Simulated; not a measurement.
# MoS2Cl2: results and run times by method

MoS2Cl2 has 5 atoms, and is taken here as neutral and with spin multiplicity 3, which need not be its ground state. A run at the PBE0-D4/def2-TZVP level (188 basis functions) took 6.0 s, on 4 threads of an AMD EPYC 9B45 (Zen 5).

Neighbour distances: Mo–Cl 2.26 Å, Mo–S 2.11 Å. Single points, computed with an electronic-structure code. Settings: def2-TZVP (188 functions); unrestricted; no search from other starts; core potential. Each one ran with 4 threads of an AMD EPYC 9B45 (Zen 5).
- PBE-D4 (started from an earlier run): 1.6 s; energy −1784.53485 hartree
- r²SCAN-D4 (started from an earlier run): 7.0 s; energy −1785.12970 hartree
- PBE0-D4: 6.0 s; energy −1784.60211 hartree

No ratio to PBE-D4 is drawn for r²SCAN-D4 or PBE0-D4, because of different settings or a start from an earlier run.

The PBE0-D4 run was launched with `dft run in.yaml --threads 4 --pin off --events-out ev --progress --plain --max-ram 3916MiB`.

Each time is the wall time of a single run on a shared host, where other jobs can slow it. The program was a development build of December 2026, and later builds may differ in speed. The results hold for the settings shown, and need not be converged.
